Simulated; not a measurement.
# How long does r²SCAN take for YBiO3?

The system is a crystal of composition YBiO3. A relaxation of cell and atoms at the r²SCAN+rVV10 level (10 atoms, 6×6×6 k mesh) took 2.5 min, on 4 threads of an Arm Neoverse V2. Every run below took under five minutes.

Starting cell: 10 atoms, space group R3c, edges of 6.056 Å, angles of 59.1°, 15.38 Å³ per atom. Relaxation of cell and atoms, computed with an electronic-structure code. Further output: fields on a grid. Settings: plane waves to 500 eV with PAW; a 6×6×6 k mesh; no spin polarisation. r²SCAN+rVV10 took 2.5 min on 4 threads of an Arm Neoverse V2. Result: relaxed volume 15.50 Å³/atom, gap 3.51 eV.

Starting cell: 10 atoms, space group R3c, edges of 6.166 Å, angles of 58.5°, 16.01 Å³ per atom. Relaxation of cell and atoms, computed with an electronic-structure code. Settings: plane waves to 420 eV with PAW; a 4×4×4 k mesh; no spin polarisation. PBEsol took 19 s on 4 threads of an Arm Neoverse V2. Result: relaxed volume 15.38 Å³/atom, gap 3.13 eV.

The r²SCAN+rVV10 run was launched with `dft run input.yaml --threads 4 --pin off --max-ram 4608MiB --backend cpu --events-out ev --progress --plain --runs-dir out`.

Each time is the wall time of a single run on a host shared with other jobs, which makes it rough. The times of the program are those of a development build of December 2026. Gaps are read on the k mesh, which can miss the band edges. Results belong to these settings; their convergence is not shown here.
